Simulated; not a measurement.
# Ti2H6O7: results and run times by method

Ti2H6O7 has 15 atoms, and is taken here as neutral and with spin multiplicity 1. A run at the RPA@PBE/def2-TZVP level (343 basis functions) needed 26 s, on 4 threads of an Arm Neoverse V1, building on an earlier run. Every run below took under a minute.

Neighbour distances include: Ti–Ti 3.44 Å, Ti–O 1.75 to 2.14 Å, O–O 1.45 Å, Ti–H 1.71 Å. Single points, computed with an electronic-structure code. Settings: no search from other starts. Each one ran with 4 threads of an Arm Neoverse V1.

| Method | Basis | Energy (hartree) | Correlation energy (hartree) | HOMO–LUMO gap (eV) | Wall time | Notes |
| --- | --- | --- | --- | --- | --- | --- |
| PBE-D4 | def2-TZVP (343 functions) | −2228.71679 | – | 2.49 | 7.5 s | started from an earlier run |
| r²SCAN-D4 | def2-TZVP (343 functions) | −2229.37086 | – | 2.85 | 15 s | started from an earlier run |
| HF | STO-3G (77 functions) | −2200.55199 | – | 14.26 | 0.75 s |  |
| PBE0-D4 | def2-TZVP (343 functions) | −2228.68368 | – | 5.02 | 19 s | started from an earlier run |
| r²SCAN0-D4 | def2-TZVP (343 functions) | −2229.18103 | – | 5.30 | 22 s | started from an earlier run |
| ωB97M-V | def2-TZVP (343 functions) | −2229.36151 | – | 9.66 | 39 s | started from an earlier run |
| MP2 | def2-TZVP (343 functions) | −2227.29225 | −2.49148 | – | 18 s | 17 frozen orbitals; started from an earlier run |
| RPA@PBE | def2-TZVP (343 functions) | −2228.32350 | −3.75906 | – | 26 s | 17 frozen orbitals; started from an earlier run |

No ratio to PBE-D4/def2-TZVP is drawn for the higher levels, because of a start from an earlier run.

The RPA@PBE/def2-TZVP run was launched with `dft run in.yaml --threads 4 --pin off --events-out ev --progress --plain --max-ram 4787MiB`.

Times are wall-clock times, each measured once on a shared host, where other jobs can slow it. The program was a development build of December 2026, and later builds may differ in speed. Results belong to these settings; their convergence is not shown here.
